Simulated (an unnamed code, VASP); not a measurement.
# Timings for C2HF: PBE, HSE06 and more

The system is a slab of composition C2HF. A run at the HSE06 level (4 atoms, 9×9×1 k mesh) finished in 2.0 min in the unnamed code, on 4 threads of an Arm Neoverse N1.

Cell: 4 atoms, edges of 2.556, 2.556 and 29.293 Å, angles of 90°, 90° and 120°. Single points with forces and stress, run with the unnamed code. Settings: no spin polarisation.

| Method | Basis | k mesh | Gap (eV) | Largest force (eV/Å) | Wall time | Hardware | Notes |
| --- | --- | --- | --- | --- | --- | --- | --- |
| PBE | PAW, 420 eV | 12×12×1 | 2.57 | 0.406 | 5.8 s | 4 threads, Arm Neoverse N1 | also bands on a path |
| r²SCAN | PAW, 500 eV | 9×9×1 | 3.18 | 0.001 | 3.2 s | 4 threads, Arm Neoverse V1 |  |
| HF | PAW, 420 eV | 9×9×1 | 7.78 | 1.451 | 2.6 min | 4 threads, Arm Neoverse N1 | also bands on a path |
| HSE06 | PAW, 420 eV | 9×9×1 | 3.65 | 0.435 | 2.0 min | 4 threads, Arm Neoverse N1 | also bands on a path |
| PBE0 | PAW, 420 eV | 9×9×1 | 4.30 | 0.426 | 1.7 min | 4 threads, Arm Neoverse N1 | also bands on a path |

At the same numerical settings on the same kind of machine, PBE0 took about 0.68 times as long as HF. A ratio under one can come from fewer iterations or a quieter host.

The cell is the same as above. Single points with forces and stress, computed with VASP 6.6.1. Settings: no spin polarisation.

| Method | Basis | k mesh | Gap (eV) | Largest force (eV/Å) | Hardware | Notes |
| --- | --- | --- | --- | --- | --- | --- |
| PBE | PAW (C, F, H), 520 eV | 12×12×1 | 2.56 | 0.803 | 1 MPI rank, AMD EPYC (Zen 3) |  |
| r²SCAN | PAW (C, F, H), 580 eV | 12×12×1 | 3.16 | 0.476 | 1 MPI rank, AMD EPYC (Zen 3) | also fields on a grid |
| HSE06 | PAW (C, F, H), 520 eV | 9×9×1 | 3.58 | 0.147 | 1 MPI rank, Intel Xeon Platinum 8375C (Ice Lake) |  |

The starting cell is the same as above. Relaxation of the atoms and part of the cell, computed with the unnamed code. Settings: plane waves to 420 eV with PAW; a 9×9×1 k mesh; no spin polarisation. HSE06 took 5.8 min on 4 threads of an Arm Neoverse N1. Result: gap 3.65 eV.

Another structure of this composition, at the start: 4 atoms, edges of 2.573, 2.573 and 29.293 Å, angles of 90°, 90° and 120°. Relaxations of the atoms and part of the cell, computed with the unnamed code. Settings: a 12×12×1 k mesh; no spin polarisation. Hardware for each run: 4 threads of an Arm Neoverse N1.

| Method | Basis | Gap (eV) | Wall time | Notes |
| --- | --- | --- | --- | --- |
| PBEsol | PAW, 420 eV | 2.59 | 18 s | also fields on a grid |
| r²SCAN | PAW, 500 eV | 3.18 | 27 s |  |

No ratio is drawn from the two times, since the runs differ in settings.

The HSE06 (unnamed code, single point) run was launched with `dft run input.yaml --threads 4 --pin off --max-ram 5529MiB --backend cpu --events-out ev --progress --plain --runs-dir out`.

Each time is the wall time of a single run on a shared host, where other jobs can slow it. The times of the unnamed code are those of a development build of December 2026. Gaps lie between the cell's highest filled and lowest empty level on the k mesh. Results belong to these settings; their convergence is not shown here.
